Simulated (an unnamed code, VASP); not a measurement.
# What r²SCAN cost for NaGeBr3

The system is a crystal of composition NaGeBr3. A relaxation of cell and atoms at the r²SCAN+rVV10 level (10 atoms, 4×4×4 k mesh) took 2.0 min in the unnamed code, on 4 threads of an Arm Neoverse V1.

Starting cell: 10 atoms, space group R3c, edges of 7.737 Å, angles of 55.2°, 29.05 Å³ per atom. Relaxation of cell and atoms, computed with the unnamed code. Settings: plane waves to 500 eV with PAW; a 4×4×4 k mesh; no spin polarisation. r²SCAN+rVV10 took 2.0 min on 4 threads of an Arm Neoverse V1. Result: relaxed volume 29.59 Å³/atom, gap 2.31 eV.

The cell is the same as at the start above. Single point with forces, stress and fields on a grid, run with VASP 6.6.1. Settings: plane waves to 500 eV with PAW (Br, Ge_d, Na_pv); a 4×4×4 k mesh; no spin polarisation; PBEsol with 1 MPI rank on an AMD EPYC (Zen 5). Result: gap 1.51 eV, pressure 0.0 GPa, largest force 0.012 eV/Å.

The r²SCAN+rVV10 run was launched with `dft run input.yaml --threads 4 --pin off --max-ram 4608MiB --backend cpu --events-out ev --progress --plain --runs-dir out`.

Times are wall-clock times, each measured once on a shared host, where other jobs can slow it. The times of the unnamed code are those of a development build of December 2026. Gaps are read on the k mesh, which can miss the band edges. The results hold for the settings shown, and need not be converged.
